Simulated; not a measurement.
# CH6AlFO2Si: results and run times by method

CH6AlFO2Si (SMILES C[Si](O)(F)[AlH][OH]) has 12 atoms, and is taken here as neutral and with spin multiplicity 1. A run at the CCSD(T)/def2-TZVPP level (292 basis functions) finished in 4.7 s, on one NVIDIA H100 GPU and 2 threads of an AMD EPYC 7R13 (Zen 3). Every run below took under ten seconds.

Neighbour distances include: Al–Si 2.47 Å, Si–F 1.62 Å, Si–O 1.65 Å, Al–O 1.70 Å. Single points, computed with an electronic-structure code. Each one ran with one NVIDIA H100 GPU and 2 threads of an AMD EPYC 7R13 (Zen 3).

| Method | Basis | Energy (hartree) | Correlation energy (hartree) | HOMO–LUMO gap (eV) | Dipole (D) | Wall time | Notes |
| --- | --- | --- | --- | --- | --- | --- | --- |
| PBE-D4 | def2-TZVPP (292 functions) | −823.66999 | – | 3.94 | 2.30 | 2.7 s | also forces |
| r²SCAN-D4 | def2-TZVPP (292 functions) | −824.07422 | – | 4.44 | 2.37 | 3.1 s | also forces |
| PBE0-D4 | def2-TZVPP (292 functions) | −823.72722 | – | 5.90 | – | 2.2 s |  |
| ωB97M-V | def2-TZVPP (292 functions) | −824.13465 | – | 9.58 | 2.39 | 4.3 s | also forces |
| ωB97X-V | def2-TZVPP (292 functions) | −824.08096 | – | 10.11 | – | 3.2 s |  |
| B2PLYP | def2-TZVPP (292 functions) | −823.84381 | – | – | – | 2.6 s | 14 frozen orbitals |
| MP2 | def2-QZVPP (548 functions) | −822.94038 | −1.19218 | – | – | 4.6 s | 14 frozen orbitals |
| CCSD(T) | def2-TZVPP (292 functions) | −822.89238 | −1.17490 | – | – | 4.7 s | 14 frozen orbitals |

No ratio to PBE-D4/def2-TZVPP is drawn for the higher levels, because of different settings or a GPU on a shared host.

The CCSD(T)/def2-TZVPP run was launched with `dft run in.yaml --threads 2 --pin off --events-out ev --progress --plain --max-ram 20480MiB --backend cuda --devices 0, --max-vram 18GiB`.

Times are wall-clock times, each measured once on a shared host, where other jobs can slow it. Other jobs may have used the GPU too. The times of the program are those of a development build of December 2026. Unless noted, its times include a search for a lower state from other starts. Results belong to these settings; their convergence is not shown here.
